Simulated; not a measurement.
# Cd3ZnSe2S2 at 2 levels of theory: results, times and hardware

The system is a crystal of composition Cd3ZnSe2S2. A run at the r²SCAN level (16 atoms, 4×4×4 k mesh) finished in 2.3 min, on 1 thread of an Intel Xeon 6975P-C (Granite Rapids). Every run below took under five minutes.

Cell: 16 atoms, space group Pmn2_1, edges of 8.423, 7.272 and 6.842 Å, angles of 90°, 26.19 Å³ per atom. Single points, run with an electronic-structure code. Settings: a 4×4×4 k mesh; no spin polarisation. Each run used 1 thread of an Intel Xeon 6975P-C (Granite Rapids).

| Method | Basis | Gap (eV) | Pressure (GPa) | Largest force (eV/Å) | Wall time | Notes |
| --- | --- | --- | --- | --- | --- | --- |
| PBE | PAW, 420 eV | 0.93 | – | – | 2.7 min | started from an earlier run; also analysis of states |
| r²SCAN | PAW, 500 eV | 1.42 | −1.6 | 0.036 | 2.3 min | also forces and stress |

No cost ratio is given, since the runs differ in settings.

The r²SCAN run was launched with `dft run input.yaml --threads 1 --pin off --max-ram 2560MiB --backend cpu --events-out ev --progress --plain --runs-dir out`.

Each time is the wall time of a single run on a shared host, where other jobs can slow it. The times of the program are those of a development build of December 2026. Gaps are read on the k mesh, which can miss the band edges. The results hold for the settings shown, and need not be converged.
